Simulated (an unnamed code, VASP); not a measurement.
How long does B3LYP take for Si31Te?

The system is a supercell of composition Si31Te. A run at the B3LYP level (32 atoms, 1×1×1 shifted k mesh) finished in 16 min in VASP, with 1 MPI rank on a virtual AMD Turin.

Cell: 32 atoms, edges of 9.474 Å, angles of 109.5°, 20.46 Å³ per atom. Single points with forces, computed with the unnamed code. Settings: a 1×1×1 shifted k mesh; no spin polarisation. Each one ran with one NVIDIA H100 GPU and 2 threads of an AMD EPYC 7R13 (Zen 3).

Method  Basis                         Gap (eV)  Largest force (eV/Å)
LDA     PAW (an earlier set), 420 eV  0.49      0.027
PBE     PAW (an earlier set), 550 eV  0.49      0.003
r²SCAN  PAW (an earlier set), 500 eV  0.52      0.032

No ratio to PBE is drawn for r²SCAN, since the runs differ in settings.

Cell: 32 atoms, edges of 9.474 Å, angles of 109.5°, 20.46 Å³ per atom. Its atoms' positions may differ from those above. Single point with forces and stress, run with VASP 6.6.1. Settings: plane waves to 400 eV with PAW (Si, Te); a 1×1×1 shifted k mesh; no spin polarisation. B3LYP (PRECFOCK = Fast) took 16 min with 1 MPI rank on a virtual AMD Turin. Result: gap 0.94 eV, pressure 3.9 GPa, largest force 4.266 eV/Å.

The forces show that the atoms are well away from equilibrium. The time of B3LYP includes a first step with PBE, which took 3.7 min. A busy host probably lengthened the run of B3LYP.

Another structure of this composition, at the start: 32 atoms, edges of 9.429 Å, angles of 109.5°, 20.16 Å³ per atom. Relaxation of the atoms, computed with the unnamed code. Settings: plane waves to 500 eV with PAW; a 2×2×2 shifted k mesh; no spin polarisation; r²SCAN. Result: gap 0.48 eV.

Each step of the B3LYP run was launched with:
    mpirun -np 1 vasp_std > vasp.out

Each time is the wall time of a single run on a shared host, where other jobs can slow it. The unnamed code was a development build of December 2026. Gaps lie between the cell's highest filled and lowest empty level on the k mesh. The 1×1×1 mesh is coarse, and a denser one would cost more. The results hold for the settings shown, and need not be converged.
